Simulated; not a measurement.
Hf31CoHO64: results and run times by method

The system is a supercell of composition Hf31CoHO64 with a charge of +1 per cell. A run at the r²SCAN level (97 atoms, 1×1×1 k mesh) needed 19 s, on one NVIDIA H100 GPU and 4 threads of an AMD EPYC 7R13 (Zen 3). Every run below took under a minute.

Cell: 97 atoms, edges of 10.589, 11.438 and 10.203 Å, angles of 90°, 90° and 62.4°, 11.29 Å³ per atom. Single points with forces, run with an electronic-structure code. Settings: a 1×1×1 k mesh; spin-polarised; total moment held. Hardware for each run: one NVIDIA H100 GPU and 4 threads of an AMD EPYC 7R13 (Zen 3).

Method  Basis                         Gap (eV)  Largest force (eV/Å)  Net moment (μB)  Wall time  Notes
PBE     PAW (an earlier set), 420 eV  0.45      0.023                 1.00             6.8 s      started from an earlier run
r²SCAN  PAW (an earlier set), 500 eV  1.09      –                     1.00             19 s

No ratio is drawn from the two times, since the runs differ in settings.

Times are wall-clock times, each measured once on a host shared with other jobs, which makes it rough. Other jobs may have used the GPU too. The program was a development build of December 2026, and later builds may differ in speed. With spin, its times can include a search for a lower state. Gaps lie between the cell's highest filled and lowest empty level on the k mesh. Some runs may not have reached the lowest state. The results hold for the settings shown, and need not be converged.
